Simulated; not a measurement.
# Timings for Si47C47Sb: PBE, HSE06 and more

The system is a supercell of composition Si47C47Sb with a charge of −1 per cell. A run at the HSE06 level (95 atoms, 1×1×1 shifted k mesh) finished in 2.7 min, on 8 threads of an AMD EPYC 7R43 (Zen 3), building on an earlier run.

Cell: 95 atoms, edges of 10.718, 10.718 and 10.129 Å, angles of 90°, 90° and 120°, 10.61 Å³ per atom. Single points with forces, computed with an electronic-structure code. Settings: no spin polarisation. Each one ran with 8 threads of an AMD EPYC 7R43 (Zen 3).

| Method | Basis | k mesh | Gap (eV) | Largest force (eV/Å) | Wall time | Notes |
| --- | --- | --- | --- | --- | --- | --- |
| PBE | PAW (an earlier set), 420 eV | 2×2×2 shifted | 1.01 | 0.207 | 40 s | started from an earlier run; also populations and analysis of states |
| r²SCAN | PAW (an earlier set), 500 eV | 1×1×1 shifted | 1.27 | 0.237 | 15 s |  |
| HSE06 | PAW (an earlier set), 420 eV | 1×1×1 shifted | 1.75 | 0.143 | 2.7 min | started from an earlier run; also populations and analysis of states |

No ratio to PBE is drawn for r²SCAN or HSE06, since the runs differ in settings.

The HSE06 run was launched with `dft run input.yaml --threads 8 --pin off --max-ram 19783MiB --backend cpu --events-out ev --progress --plain --runs-dir out`.

Each time is the wall time of a single run on a host shared with other jobs, which makes it rough. The program was a development build of December 2026, and later builds may differ in speed. Gaps lie between the cell's highest filled and lowest empty level on the k mesh. Results belong to these settings; their convergence is not shown here.
